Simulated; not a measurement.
Timings for C2H8MgN: MP2 and CCSD(T)

C2H8MgN (SMILES CC[NH2+][MgH]) has 12 atoms, and is taken here with a charge of +1 and with spin multiplicity 1. A run at the CCSD(T)/def2-SVP level (100 basis functions) needed 8.7 s, on 2 threads of an Arm Neoverse V1. Every run below took under ten seconds.

Neighbour distances include: Mg–N 2.12 Å, C–N 1.51 Å, C–C 1.52 Å, Mg–H 1.66 Å. Single points, run with an electronic-structure code. Each run used 2 threads of an Arm Neoverse V1.

Method   Basis                       Energy (hartree)  Correlation energy (hartree)  Wall time  Notes
MP2      def2-TZVPP (237 functions)  −335.07446        −0.76908                      4.5 s      4 frozen orbitals
CCSD(T)  def2-SVP (100 functions)    −334.65302        −0.56828                      8.7 s      4 frozen orbitals

No ratio is drawn from the two times, since the runs differ in settings.

The CCSD(T)/def2-SVP run was launched with:
    dft run input.yaml --threads 2 --pin off --max-ram 4350MiB --events-out events.jsonl --progress --plain --runs-dir runs

Each time is the wall time of a single run on a shared host, where other jobs can slow it. The program was a development build of December 2026, and later builds may differ in speed. Unless noted, its times include a search for a lower state from other starts. The results hold for the settings shown, and need not be converged.
